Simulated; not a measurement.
The cost of calculations on TaRu3

The system is a crystal of composition TaRu3. A relaxation of cell and atoms at the r²SCAN level (4 atoms, 12×12×12 k mesh) took 3.7 min, on 1 thread of an AMD EPYC (Zen 3).

Starting cell: 4 atoms, space group Pm-3m, edges of 3.857 Å, angles of 90°, 14.35 Å³ per atom. Relaxations of cell and atoms, computed with an electronic-structure code. Settings: a 12×12×12 k mesh; no spin polarisation. Hardware for each run: 1 thread of an AMD EPYC (Zen 3).

Method  Basis        Relaxed volume (Å³/atom)  Gap (eV)  Wall time
LDA     PAW, 420 eV  14.07                     none      1.7 min
PBE     PAW, 420 eV  14.83                     none      2.7 min
r²SCAN  PAW, 500 eV  14.54                     none      3.7 min

No ratio to PBE is drawn for r²SCAN, since the runs differ in settings.

The r²SCAN run was launched with:
    dft run input.yaml --threads 1 --pin off --max-ram 3072MiB --backend cpu --events-out ev --progress --plain --runs-dir out

Each time is the wall time of a single run on a shared host, where other jobs can slow it. The program was a development build of December 2026, and later builds may differ in speed. Results belong to these settings; their convergence is not shown here.
